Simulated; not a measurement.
# AgSi32 at 3 levels of theory: results, times and hardware

The system is a supercell of composition AgSi32. A run at the HSE06 level (33 atoms, 1×1×1 shifted k mesh) needed 46 s, on 8 threads of an Intel Xeon Platinum 8259CL (Cascade Lake), building on an earlier run. Every run below took under a minute.

Cell: 33 atoms, edges of 9.474 Å, angles of 109.5°, 19.84 Å³ per atom. Single points with forces, run with an electronic-structure code. Settings: a 1×1×1 shifted k mesh; spin-polarised; total moment held. Each one ran with 8 threads of an Intel Xeon Platinum 8259CL (Cascade Lake).

| Method | Basis | Gap (eV) | Largest force (eV/Å) | Net moment (μB) | Wall time | Notes |
| --- | --- | --- | --- | --- | --- | --- |
| PBE | PAW (an earlier set), 550 eV | 0.11 | 0.022 | 1.00 | 8.3 s |  |
| r²SCAN | PAW (an earlier set), 500 eV | 0.19 | 0.107 | 1.00 | 14 s |  |
| HSE06 | PAW (an earlier set), 420 eV | – | 0.068 | – | 46 s | started from an earlier run; also populations, field gradients and analysis of states |

No ratio to PBE is drawn for r²SCAN or HSE06, since the runs differ in settings. At one k point in this cell, the results of HSE06 may be off.

The HSE06 run was launched with `dft run input.yaml --threads 8 --pin off --max-ram 18841MiB --backend cpu --events-out ev --progress --plain --runs-dir out`.

Each time is the wall time of a single run on a shared host, where other jobs can slow it. The program was a development build of December 2026, and later builds may differ in speed. With spin, its times can include a search for a lower state. Gaps lie between the cell's highest filled and lowest empty level on the k mesh. The 1×1×1 mesh is coarse, and a denser one would cost more. Results belong to these settings; their convergence is not shown here.
